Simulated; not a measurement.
# BeCo2Si at 2 levels of theory: results, times and hardware

The system is a crystal of composition BeCo2Si. A relaxation of cell and atoms at the r²SCAN level (4 atoms, 16×16×16 k mesh) took 68 s, on 1 thread of an Arm Neoverse V2.

Starting cell: 4 atoms, space group Fm-3m, edges of 3.788 Å, angles of 60°, 9.60 Å³ per atom. Relaxations of cell and atoms, computed with an electronic-structure code. Settings: a 16×16×16 k mesh; no spin polarisation. Hardware for each run: 1 thread of an Arm Neoverse V2.

| Method | Basis | Relaxed volume (Å³/atom) | Gap (eV) | Wall time |
| --- | --- | --- | --- | --- |
| PBE | PAW, 420 eV | 9.61 | none | 26 s |
| r²SCAN | PAW, 500 eV | 9.35 | none | 68 s |

No ratio is drawn from the two times, since the runs differ in settings.

The r²SCAN run was launched with `dft run input.yaml --threads 1 --pin off --max-ram 2560MiB --backend cpu --events-out ev --progress --plain --runs-dir out`.

Each time is the wall time of a single run on a shared host, where other jobs can slow it. The times of the program are those of a development build of December 2026. Results belong to these settings; their convergence is not shown here.
